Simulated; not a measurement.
# Timings for CH4AlOSi: HF and r²SCAN

CH4AlOSi (SMILES C=[SiH][O][AlH]) has 8 atoms, and is taken here as neutral and with spin multiplicity 2. A run at the r²SCAN-D4/def2-SVP level (84 basis functions) finished in 3.3 s, on 2 threads of an Arm Neoverse V1. Every run below took under ten seconds.

Neighbour distances include: Si–O 1.64 Å, Al–O 1.68 Å, Si–C 1.75 Å, Si–H 1.45 Å. Single points, run with an electronic-structure code. Settings: unrestricted. Hardware for each run: 2 threads of an Arm Neoverse V1.

| Method | Basis | Energy (hartree) | Wall time | Notes |
| --- | --- | --- | --- | --- |
| r²SCAN-D4 | def2-SVP (84 functions) | −647.27005 | 3.3 s | no search from other starts |
| HF | STO-3G (32 functions) | −638.07990 | 0.34 s |  |

No cost ratio is given, since the runs differ in settings. ⟨S²⟩ of the unrestricted determinant reaches 1.30, against 0.75 for a pure spin state.

The r²SCAN-D4/def2-SVP run was launched with `dft run input.yaml --threads 2 --pin off --max-ram 4350MiB --events-out events.jsonl --progress --plain --runs-dir runs`.

Times are wall-clock times, each measured once on a host shared with other jobs, which makes it rough. The program was a development build of December 2026, and later builds may differ in speed. Unless noted, its times include a search for a lower state from other starts. Results belong to these settings; their convergence is not shown here.
